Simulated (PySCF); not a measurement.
# TaH6O5 at 4 levels of theory: results, times and hardware

TaH6O5 has 12 atoms, and is taken here as neutral and with spin multiplicity 2. A run at the CAM-B3LYP level (132 basis functions) took 24 s in PySCF, on 4 threads of an AMD EPYC 7R43 (Zen 3), building on an earlier run. Every run below took under a minute.

Neighbour distances: Ta–O 1.84 to 2.32 Å, O–H 0.96 Å. Single points with forces, computed with PySCF 2.14.0. Settings: Ta def2-SVP with ECP60, O def2-SVP, H def2-SVP (132 functions); unrestricted; density fitting; started from an earlier run. Each run used 4 threads of an AMD EPYC 7R43 (Zen 3).
- BLYP: 21 s; energy −436.36948 hartree, dipole 0.46 D
- HF: 5.3 s; energy −433.87266 hartree, dipole 0.40 D
- CAM-B3LYP: 24 s; energy −436.27239 hartree, dipole 0.47 D
- TPSSh: 54 s; energy −436.42339 hartree, dipole 0.54 D

No ratio to BLYP is drawn for CAM-B3LYP or TPSSh, because of a start from an earlier run.

The CAM-B3LYP run was launched with `OMP_NUM_THREADS=4 python run.py`.

Each time is the wall time of a single run on a host shared with other jobs, which makes it rough. Results belong to these settings; their convergence is not shown here.
